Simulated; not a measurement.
# B2HS at 13 levels of theory: results, times and hardware

B2HS has 4 atoms, and is taken here as neutral and with spin multiplicity 4, which need not be its ground state. A run at the CCSDT(Q)/cc-pVDZ level (51 basis functions) needed 53 s, on 1 thread of an Arm Neoverse V1. Every run below took under a minute.

Neighbour distances: B–S 1.76 Å, B–B 1.52 Å, S–H 1.35 Å. Single points, computed with an electronic-structure code. Hardware for each run: 1 thread of an Arm Neoverse V1.

| Method | Basis | Energy (hartree) | Correlation energy (hartree) | Wall time | Notes |
| --- | --- | --- | --- | --- | --- |
| BLYP | cc-pVDZ (51 functions) | −448.29946 | – | 1.2 s | unrestricted |
| PBE | cc-pVDZ (51 functions) | −448.07746 | – | 1.3 s | unrestricted |
| r²SCAN | cc-pVDZ (51 functions) | −448.27986 | – | 3.3 s | unrestricted |
| HF | cc-pVDZ (51 functions) | −447.36699 | – | 0.78 s | unrestricted |
| B3LYP | cc-pVDZ (51 functions) | −448.34956 | – | 1.8 s | unrestricted |
| PBE0 | cc-pVDZ (51 functions) | −448.12327 | – | 1.8 s | unrestricted |
| ωB97M-V | cc-pVDZ (51 functions) | −448.28001 | – | 8.0 s | unrestricted |
| B2PLYP | cc-pVDZ (51 functions) | −448.12602 | – | 2.1 s | 7 frozen orbitals; unrestricted |
| MP2 | 6-31G (33 functions) | −447.40056 | −0.11593 | 0.18 s | 7 frozen orbitals; unrestricted; density fitting |
| RPA@PBE | cc-pVDZ (51 functions) | −447.77849 | −0.43355 | 1.7 s | 7 frozen orbitals; unrestricted |
| MRCISD+Q(3,5) | 6-31G (33 functions) | −447.43064 | – | 1.1 s | frozen core; restricted open-shell |
| CCSD(T) | cc-pVDZ (51 functions) | −447.64339 | −0.27640 | 2.9 s | 7 frozen orbitals; unrestricted |
| CCSDT(Q) | cc-pVDZ (51 functions) | −447.64547 | −0.27848 | 53 s | 7 frozen orbitals; unrestricted |

No ratio to PBE/cc-pVDZ is drawn for the higher levels, because of different settings or searches for a lower state. CCSDT(Q)/cc-pVDZ lies 2.08 millihartree below CCSD(T)/cc-pVDZ.

The CCSDT(Q)/cc-pVDZ run was launched with `dft run in.yaml --threads 1 --pin off --events-out ev --progress --plain --max-ram 2393MiB`.

Times are wall-clock times, each measured once on a host shared with other jobs, which makes it rough. The program was a development build of December 2026, and later builds may differ in speed. Unless noted, its times include a search for a lower state from other starts. The results hold for the settings shown, and need not be converged.
